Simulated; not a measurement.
# Timings for C2H3FSi: PBE, CCSD(T) and more

C2H3FSi has 7 atoms, and is taken here as neutral and with spin multiplicity 1. A run at the CCSD(T)/def2-TZVPP level (177 basis functions) finished in 48 s, on 2 threads of an Arm Neoverse V1. Every run below took under a minute.

Neighbour distances include: Si–C 1.87 Å, C–C 1.21 Å, Si–H 1.52 Å, F–H 0.94 Å. No bond of normal length joins C2H2Si and HF, which come within 2.04 Å. Single points, run with an electronic-structure code. Settings: def2-TZVPP (177 functions). Each run used 2 threads of an Arm Neoverse V1.
- PBE-D4: 1.9 s; energy −466.97435 hartree
- r²SCAN-D4: 4.3 s; energy −467.19595 hartree
- B3LYP-D4: 2.8 s; energy −467.35067 hartree
- PBE0-D4: 2.8 s; energy −467.00059 hartree, HOMO–LUMO gap 4.39 eV
- ωB97M-V: 8.5 s; energy −467.24197 hartree
- CCSD(T) (8 frozen orbitals): 48 s; energy −466.55081 hartree, correlation energy −0.73335 hartree

On like hardware and at like settings, r²SCAN-D4 took about 2.3 times as long as PBE-D4, ωB97M-V about 4.6 times and CCSD(T) about 26 times.

The CCSD(T) run was launched with `dft run in.yaml --threads 2 --pin off --events-out ev --progress --plain --max-ram 4352MiB`.

Times are wall-clock times, each measured once on a host shared with other jobs, which makes it rough. The times of the program are those of a development build of December 2026. Unless noted, its times include a search for a lower state from other starts. The results hold for the settings shown, and need not be converged.
